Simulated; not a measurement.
# How long does CCSD(T) take for CH5BSi2?

CH5BSi2 has 9 atoms, and is taken here as neutral and with spin multiplicity 1. A run at the CCSD(T)/def2-TZVPP level (216 basis functions) finished in 78 s, on 2 threads of an Arm Neoverse V1.

Neighbour distances include: Si–C 1.81 to 1.94 Å, B–Si 2.10 Å, B–C 1.48 Å, Si–H 1.51 to 1.73 Å. Single points, run with an electronic-structure code. Settings: def2-TZVPP (216 functions). Each one ran with 2 threads of an Arm Neoverse V1.
- PBE-D4: 3.5 s; energy −644.46954 hartree
- r²SCAN-D4: 7.5 s; energy −644.75622 hartree
- B3LYP-D4: 4.6 s; energy −644.91185 hartree
- PBE0-D4: 4.7 s; energy −644.52507 hartree, HOMO–LUMO gap 3.06 eV
- ωB97M-V: 14 s; energy −644.76385 hartree
- CCSD(T) (12 frozen orbitals): 78 s; energy −643.78765 hartree, correlation energy −0.59632 hartree

At the same numerical settings on the same kind of machine, r²SCAN-D4 took about 2.1 times as long as PBE-D4, ωB97M-V about 3.8 times and CCSD(T) about 22 times.

The CCSD(T) run was launched with `dft run in.yaml --threads 2 --pin off --events-out ev --progress --plain --max-ram 4352MiB`.

Each time is the wall time of a single run on a host shared with other jobs, which makes it rough. The times of the program are those of a development build of December 2026. Unless noted, its times include a search for a lower state from other starts. Results belong to these settings; their convergence is not shown here.
